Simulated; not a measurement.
What HF and r²SCAN cost for MgAlPNH2

MgAlPNH2 (SMILES [AlH2][Mg][N+]#P) has 6 atoms, and is taken here with a charge of +1 and with spin multiplicity 1. A run at the r²SCAN-D4/def2-SVP level (78 basis functions) finished in 5.7 s, on 1 thread of an AMD EPYC (Zen 3). Every run below took under ten seconds.

Neighbour distances: Mg–Al 2.57 Å, P–N 1.46 Å, Mg–N 2.06 Å, Al–H 1.57 Å. Single points, computed with an electronic-structure code. Each one ran with 1 thread of an AMD EPYC (Zen 3).

Method     Basis                    Energy (hartree)  Wall time  Notes
r²SCAN-D4  def2-SVP (78 functions)  −839.13496        5.7 s      no search from other starts
HF         STO-3G (34 functions)    −827.82115        0.92 s

No ratio is drawn from the two times, since the runs differ in settings.

The r²SCAN-D4/def2-SVP run was launched with:
    dft run input.yaml --threads 1 --pin off --max-ram 2610MiB --events-out events.jsonl --progress --plain --runs-dir runs

Each time is the wall time of a single run on a host shared with other jobs, which makes it rough. The program was a development build of December 2026, and later builds may differ in speed. Unless noted, its times include a search for a lower state from other starts. Results belong to these settings; their convergence is not shown here.
